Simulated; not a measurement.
# How long does PBE0 take for C2F2N?

C2F2N (SMILES N#C[C+](F)F) has 5 atoms, and is taken here with a charge of +1 and with spin multiplicity 3, which need not be its ground state. A run at the PBE0/def2-TZVPD level (191 basis functions) took 63 s, on 1 thread of an AMD EPYC (Zen 3).

Neighbour distances: C–F 1.24 Å, C–N 1.17 Å, C–C 1.41 Å. Single point, run with an electronic-structure code. Settings: def2-TZVPD (191 functions); unrestricted. PBE0 took 63 s on 1 thread of an AMD EPYC (Zen 3). Result: energy −329.86725 hartree.

Another geometry was used too. Neighbour distances: C–F 1.25 Å, C–N 1.15 Å, C–C 1.42 Å. Single point, run with an electronic-structure code. Settings: def2-SVP (70 functions); unrestricted; no search from other starts. r²SCAN-D4 took 17 s on 1 thread of an AMD EPYC (Zen 3). Result: energy −329.65126 hartree.

The PBE0/def2-TZVPD run was launched with `dft run input.yaml --threads 1 --pin off --max-ram 2610MiB --events-out events.jsonl --progress --plain --runs-dir runs`.

Times are wall-clock times, each measured once on a shared host, where other jobs can slow it. The times of the program are those of a development build of December 2026. Unless noted, its times include a search for a lower state from other starts. Results belong to these settings; their convergence is not shown here.
